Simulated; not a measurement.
# KNaSO4 at 2 levels of theory: results, times and hardware

The system is a crystal of composition KNaSO4. A run at the r²SCAN level (14 atoms, 4×4×3 k mesh) needed 13 s, on 1 thread of an Intel Xeon 6975P-C (Granite Rapids). Every run below took under a minute.

Cell: 14 atoms, space group P-3m1, edges of 5.684, 5.684 and 7.260 Å, angles of 90°, 90° and 120°, 14.51 Å³ per atom. Single points with forces, stress, populations and field gradients, computed with an electronic-structure code. Settings: a 4×4×3 k mesh; no spin polarisation. Each run used 1 thread of an Intel Xeon 6975P-C (Granite Rapids).

| Method | Basis | Gap (eV) | Pressure (GPa) | Largest force (eV/Å) | Wall time |
| --- | --- | --- | --- | --- | --- |
| PBE | PAW, 420 eV | 5.09 | 0.8 | 0.245 | 6.5 s |
| r²SCAN | PAW, 500 eV | 5.81 | −3.3 | 0.473 | 13 s |

No cost ratio is given, since the runs differ in settings.

The r²SCAN run was launched with `dft run input.yaml --threads 1 --pin off --max-ram 2560MiB --backend cpu --events-out ev --progress --plain --runs-dir out`.

Times are wall-clock times, each measured once on a shared host, where other jobs can slow it. The times of the program are those of a development build of December 2026. Gaps are read on the k mesh, which can miss the band edges. The results hold for the settings shown, and need not be converged.
